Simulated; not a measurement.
# Timings for CH5AlBF: LDA, CCSD(T) and more

CH5AlBF (SMILES C[BH][AlH][F]) has 9 atoms, and is taken here as neutral and with spin multiplicity 1. A run at the CCSD(T)/def2-TZVPP level (205 basis functions) needed 49 s, on 2 threads of an Arm Neoverse V2. Every run below took under a minute.

Neighbour distances include: Al–F 1.66 Å, Al–B 2.13 Å, B–C 1.55 Å, Al–H 1.59 Å. Single points, run with an electronic-structure code. Each run used 2 threads of an Arm Neoverse V2.

| Method | Basis | Energy (hartree) | Correlation energy (hartree) | HOMO–LUMO gap (eV) | Dipole (D) | Wall time | Notes |
| --- | --- | --- | --- | --- | --- | --- | --- |
| LDA | def2-TZVPP (205 functions) | −405.96568 | – | 2.91 | – | 1.1 s |  |
| BLYP-D4 | def2-TZVPP (205 functions) | −408.31712 | – | 3.20 | – | 1.9 s |  |
| B97M-V | def2-TZVPP (205 functions) | −408.27015 | – | 3.59 | – | 8.0 s |  |
| r²SCAN-D4 | def2-TZVPP (205 functions) | −408.23564 | – | 3.67 | 2.16 | 4.1 s | also forces |
| CAM-B3LYP-D4 | def2-TZVPP (205 functions) | −408.29661 | – | 7.77 | – | 2.6 s |  |
| HSE06-D4 | def2-TZVPP (205 functions) | −408.03727 | – | 4.49 | – | 2.5 s |  |
| PBE0-D4 | def2-TZVPP (205 functions) | −408.05256 | – | 5.27 | – | 2.2 s |  |
| B2PLYP | def2-TZVPP (205 functions) | −408.11471 | – | – | – | 4.0 s | 8 frozen orbitals |
| MP2 | def2-QZVPP (391 functions) | −407.60831 | −0.65059 | – | – | 15 s | 8 frozen orbitals |
| RPA@PBE | def2-TZVPP (205 functions) | −407.91911 | −1.02181 | – | – | 4.1 s | 8 frozen orbitals |
| CCSD(T) | def2-TZVPP (205 functions) | −407.60342 | −0.66116 | – | – | 49 s | 8 frozen orbitals |

On like hardware and at like settings, B2PLYP/def2-TZVPP took about 3.6 times as long as LDA/def2-TZVPP, RPA@PBE/def2-TZVPP about 3.7 times and CCSD(T)/def2-TZVPP about 45 times. No ratio to LDA/def2-TZVPP is drawn for r²SCAN-D4/def2-TZVPP or MP2/def2-QZVPP, since the runs differ in settings.

The CCSD(T)/def2-TZVPP run was launched with `dft run in.yaml --threads 2 --pin off --events-out ev --progress --plain --max-ram 4352MiB`.

Times are wall-clock times, each measured once on a host shared with other jobs, which makes it rough. The times of the program are those of a development build of December 2026. Unless noted, its times include a search for a lower state from other starts. Results belong to these settings; their convergence is not shown here.
